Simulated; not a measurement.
Timings for WSi32: PBE, HSE06 and more

The system is a supercell of composition WSi32 with a charge of +1 per cell. A run at the HSE06 level (33 atoms, 1×1×1 shifted k mesh) took 72 s, on 8 threads of an Intel Xeon Platinum 8259CL (Cascade Lake), building on an earlier run. Every run below took under five minutes.

Cell: 33 atoms, edges of 9.474 Å, angles of 109.5°, 19.84 Å³ per atom. Single points with forces, computed with an electronic-structure code. Settings: a 1×1×1 shifted k mesh; spin-polarised; total moment held. Each run used 8 threads of an Intel Xeon Platinum 8259CL (Cascade Lake).

Method  Basis                         Gap (eV)  Largest force (eV/Å)  Net moment (μB)  Wall time  Notes
PBE     PAW (an earlier set), 550 eV  0.22      0.008                 1.00             11 s
r²SCAN  PAW (an earlier set), 500 eV  0.37      0.177                 1.00             18 s
HSE06   PAW (an earlier set), 420 eV  –         0.205                 –                72 s       started from an earlier run; also populations, field gradients and analysis of states

No ratio to PBE is drawn for r²SCAN or HSE06, since the runs differ in settings. At one k point in this cell, the results of HSE06 may be off.

The HSE06 run was launched with:
    dft run input.yaml --threads 8 --pin off --max-ram 18841MiB --backend cpu --events-out ev --progress --plain --runs-dir out

Each time is the wall time of a single run on a shared host, where other jobs can slow it. The times of the program are those of a development build of December 2026. With spin, its times can include a search for a lower state. Gaps lie between the cell's highest filled and lowest empty level on the k mesh. The 1×1×1 mesh is coarse, and a denser one would cost more. The results hold for the settings shown, and need not be converged.
